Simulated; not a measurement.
# How long does ωB97M-V take for BGeNH3F?

BGeNH3F has 7 atoms, and is taken here with a charge of +1 and with spin multiplicity 2. A run at the ωB97M-V/cc-pVTZ-DK level (175 basis functions) finished in 10 s, on 2 threads of an Intel Xeon 6975P-C (Granite Rapids).

Neighbour distances include: Ge–F 1.75 Å, Ge–N 1.90 Å, B–Ge 2.01 Å, B–N 1.36 Å. Single points, run with an electronic-structure code. Settings: unrestricted. Each one ran with 2 threads of an Intel Xeon 6975P-C (Granite Rapids).

| Method | Basis | Energy (hartree) | Wall time | Notes |
| --- | --- | --- | --- | --- |
| PBE | ANO-RCC-VTZP (175 functions) | −2279.46965 | 4.7 s |  |
| revPBE0 | def2-SVPD (125 functions) | −2257.29852 | 4.2 s | density fitting; also forces |
| ωB97M-V | cc-pVTZ-DK (175 functions) | −2279.68950 | 10 s |  |

No ratio to PBE/ANO-RCC-VTZP is drawn for revPBE0/def2-SVPD or ωB97M-V/cc-pVTZ-DK, since the runs differ in settings.

The ωB97M-V/cc-pVTZ-DK run was launched with `dft run in.yaml --threads 2 --pin off --events-out ev --progress --plain --max-ram 4352MiB`.

Each time is the wall time of a single run on a shared host, where other jobs can slow it. The times of the program are those of a development build of December 2026. Unless noted, its times include a search for a lower state from other starts. The results hold for the settings shown, and need not be converged.
